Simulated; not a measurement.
# What PBE and CCSD(T) cost for BSi2H3Cl

BSi2H3Cl has 7 atoms, and is taken here with a charge of −1 and with spin multiplicity 1. A run at the CCSD(T)/def2-TZVPPD level (235 basis functions) took 1.8 min, on 2 threads of an Arm Neoverse V2. Every run below took under five minutes.

Neighbour distances: Si–Cl 2.20 Å, Si–Si 2.21 Å, B–Si 1.92 Å, B–H 1.20 to 1.32 Å. Single points, computed with an electronic-structure code. Settings: def2-TZVPPD (235 functions). Hardware for each run: 2 threads of an Arm Neoverse V2.

| Method | Energy (hartree) | Correlation energy (hartree) | HOMO–LUMO gap (eV) | Wall time | Notes |
| --- | --- | --- | --- | --- | --- |
| PBE-D4 | −1065.38441 | – | – | 3.7 s |  |
| r²SCAN-D4 | −1065.79710 | – | – | 7.5 s |  |
| B3LYP-D4 | −1065.97132 | – | – | 5.5 s |  |
| PBE0-D4 | −1065.47227 | – | 3.04 | 4.9 s |  |
| ωB97M-V | −1065.81201 | – | – | 17 s |  |
| CCSD(T) | −1064.43998 | −0.63672 | – | 1.8 min | 16 frozen orbitals |

With matching settings and hardware, r²SCAN-D4 took about 2.1 times as long as PBE-D4, ωB97M-V about 4.6 times and CCSD(T) about 30 times.

The CCSD(T) run was launched with `dft run in.yaml --threads 2 --pin off --events-out ev --progress --plain --max-ram 4352MiB`.

Each time is the wall time of a single run on a host shared with other jobs, which makes it rough. The times of the program are those of a development build of December 2026. Unless noted, its times include a search for a lower state from other starts. Results belong to these settings; their convergence is not shown here.
